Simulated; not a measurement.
# Timings for TiAl47O72: PBEsol and HSE06

The system is a supercell of composition TiAl47O72 with a charge of −1 per cell. A run at the HSE06 level (120 atoms, 1×1×1 shifted k mesh) took 32 s, on one NVIDIA GB200 GPU and 8 threads of an Arm Neoverse V2. Every run below took under a minute.

Cell: 120 atoms, edges of 9.548, 9.548 and 13.014 Å, angles of 90°, 90° and 120°, 8.56 Å³ per atom. Single point with forces, populations and analysis of states, computed with an electronic-structure code. Settings: plane waves to 420 eV with PAW; a 1×1×1 shifted k mesh; no spin polarisation; symmetry off. HSE06 took 32 s on one NVIDIA GB200 GPU and 8 threads of an Arm Neoverse V2. Result: gap 2.21 eV, largest force 0.435 eV/Å.

Starting cell: 120 atoms, edges of 9.548, 9.548 and 13.014 Å, angles of 90°, 90° and 120°, 8.56 Å³ per atom. Its atoms' positions may differ from those above. Relaxation of the atoms, computed with an electronic-structure code. Further output: populations. Settings: plane waves to 420 eV with PAW; a 1×1×1 shifted k mesh; spin-polarised; symmetry off. PBEsol took 8.8 s on one NVIDIA GB200 GPU and 8 threads of an Arm Neoverse V2. Result: gap 0.29 eV, net moment 2.00 μB.

The HSE06 run was launched with `dft run in.yaml --threads 8 --pin off --max-ram 118750MiB --runs-dir r --events-out ev --progress --plain --backend cuda --devices 0, --max-vram 170GiB`.

Each time is the wall time of a single run on a host shared with other jobs, which makes it rough. Other jobs may have used the GPU too. The times of the program are those of a development build of December 2026. With spin, its times can include a search for a lower state. Gaps lie between the cell's highest filled and lowest empty level on the k mesh. The 1×1×1 mesh is coarse, and a denser one would cost more. The results hold for the settings shown, and need not be converged.
